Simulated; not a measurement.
# C2H7AlO3 at 2 levels of theory: results, times and hardware

C2H7AlO3 has 13 atoms, and is taken here with a charge of +1 and with spin multiplicity 2. A run at the RPA@PBE/ANO-RCC-VTZP level (282 basis functions) finished in 2.9 min, on 4 threads of an Arm Neoverse V2. Every run below took under five minutes.

Neighbour distances: Al–O 1.67 to 1.69 Å, C–O 1.39 Å, O–H 0.96 Å, C–H 1.10 Å. Single points, computed with an electronic-structure code. Settings: unrestricted. Hardware for each run: 4 threads of an Arm Neoverse V2.
- B2PLYP (def2-SVPD, 189 functions; 10 frozen orbitals; also forces): 80 s; energy −547.61465 hartree
- RPA@PBE (ANO-RCC-VTZP, 282 functions; 10 frozen orbitals): 2.9 min; energy −548.61664 hartree, correlation energy −1.84374 hartree

No cost ratio is given, since the runs differ in settings.

The RPA@PBE/ANO-RCC-VTZP run was launched with `dft run in.yaml --threads 4 --pin off --events-out ev --progress --plain --max-ram 11315MiB`.

Times are wall-clock times, each measured once on a host shared with other jobs, which makes it rough. The program was a development build of December 2026, and later builds may differ in speed. Unless noted, its times include a search for a lower state from other starts. The results hold for the settings shown, and need not be converged.
